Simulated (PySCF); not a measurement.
# What BLYP and B3LYP cost for TbI2

TbI2 has 3 atoms, and is taken here with a charge of +2 and with spin multiplicity 1. A run at the B3LYP level (82 basis functions) needed 26 s in PySCF, on 2 threads of an Intel Xeon at 2.5 GHz (Skylake/Cascade Lake), building on an earlier run.

Neighbour distances: Tb–I 2.61 Å. Single points with forces, computed with PySCF 2.14.0. Settings: Tb lcecp-2-SVP with ECP53, I def2-SVP with ECP28 (82 functions); density fitting; 7 f electrons in the core, outside the multiplicity; started from an earlier run. Each run used 2 threads of an Intel Xeon at 2.5 GHz (Skylake/Cascade Lake).

| Method | Energy (hartree) | HOMO–LUMO gap (eV) | Wall time |
| --- | --- | --- | --- |
| BLYP | −637.99236 | 1.59 | 34 s |
| B3LYP | −638.31286 | 2.97 | 26 s |

No cost ratio is given, because of a start from an earlier run.

The B3LYP run was launched with `OMP_NUM_THREADS=2 python run.py`.

Each time is the wall time of a single run on a host shared with other jobs, which makes it rough. Results belong to these settings; their convergence is not shown here.
